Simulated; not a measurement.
# How long does HSE06 take for Ga12AlO18?

The system is a supercell of composition Ga12AlO18 with a charge of +3 per cell. A run at the HSE06 level (31 atoms, 1×1×1 shifted k mesh) finished in 11 s, on 8 threads of an Intel Xeon 6975P-C (Granite Rapids), building on an earlier run. Every run below took under a minute.

Cell: 31 atoms, edges of 9.250, 5.877 and 6.416 Å, angles of 103.3°, 103.9° and 90°, 10.61 Å³ per atom. Single points with forces, run with an electronic-structure code. Settings: a 1×1×1 shifted k mesh; no spin polarisation. Hardware for each run: 8 threads of an Intel Xeon 6975P-C (Granite Rapids).

| Method | Basis | Gap (eV) | Largest force (eV/Å) | Wall time | Notes |
| --- | --- | --- | --- | --- | --- |
| LDA | PAW (an earlier set), 420 eV | 3.79 | 0.316 | 1.3 s |  |
| PBE | PAW (an earlier set), 550 eV | 3.91 | 0.023 | 1.7 s |  |
| r²SCAN | PAW (an earlier set), 500 eV | 4.53 | 0.259 | 2.2 s |  |
| HSE06 | PAW (an earlier set), 420 eV | 5.78 | 0.334 | 11 s | started from an earlier run; also populations and analysis of states |

No ratio to PBE is drawn for r²SCAN or HSE06, since the runs differ in settings. From LDA to HSE06 the gap goes from 3.79 to 5.78 eV. At one k point in this cell, the results of HSE06 may be off.

The HSE06 run was launched with `dft run input.yaml --threads 8 --pin off --max-ram 19783MiB --backend cpu --events-out ev --progress --plain --runs-dir out`.

Times are wall-clock times, each measured once on a host shared with other jobs, which makes it rough. The times of the program are those of a development build of December 2026. Gaps lie between the cell's highest filled and lowest empty level on the k mesh. The 1×1×1 mesh is coarse, and a denser one would cost more. The results hold for the settings shown, and need not be converged.
